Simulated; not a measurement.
Timings for NaH2: PBE, CCSD(T) and more

NaH2 has 3 atoms, and is taken here with a charge of +1 and with spin multiplicity 1. A run at the CCSD(T)/cc-pVQZ level (119 basis functions) took 30 s, on 1 thread of an Intel Xeon at 2.6 GHz. Every run below took under a minute.

No bond of normal length joins Na, H and H, which come within 2.63 Å. Single points, run with an electronic-structure code. Settings: unrestricted. Hardware for each run: 1 thread of an Intel Xeon at 2.6 GHz.

Method   Basis                    Energy (hartree)  Correlation energy (hartree)  Wall time  Notes
PBE      cc-pVQZ (119 functions)  −162.97848        –                             7.0 s
B97M-V   cc-pVQZ (119 functions)  −163.05917        –                             29 s
r²SCAN   cc-pVQZ (119 functions)  −163.06922        –                             10 s       also forces
HF       cc-pVQZ (119 functions)  −162.68141        –                             0.91 s
B3LYP    cc-pVQZ (119 functions)  −163.11140        –                             7.0 s
HSE06    cc-pVQZ (119 functions)  −162.99160        –                             7.0 s
ωB97M-V  cc-pVQZ (119 functions)  −163.06954        –                             14 s       also forces
B2PLYP   cc-pVQZ (119 functions)  −162.97713        –                             5.5 s      5 frozen orbitals
RPA@PBE  cc-pVQZ (119 functions)  −162.71539        −0.04070                      8.5 s      5 frozen orbitals
CCSD(T)  cc-pVQZ (119 functions)  −162.68144        −0.00002                      30 s       5 frozen orbitals; also forces
CCSDT    pcseg-2 (47 functions)   −162.66985        −0.00001                      2.0 s      5 frozen orbitals

No ratio to PBE/cc-pVQZ is drawn for the higher levels, because of different settings or searches for a lower state. ⟨S²⟩ of the unrestricted determinant reaches 1.00, against 0.00 for a pure spin state.

The CCSD(T)/cc-pVQZ run was launched with:
    dft run in.yaml --threads 1 --pin off --events-out ev --progress --plain --max-ram 2393MiB

Times are wall-clock times, each measured once on a shared host, where other jobs can slow it. The times of the program are those of a development build of December 2026. Unless noted, its times include a search for a lower state from other starts. The results hold for the settings shown, and need not be converged.
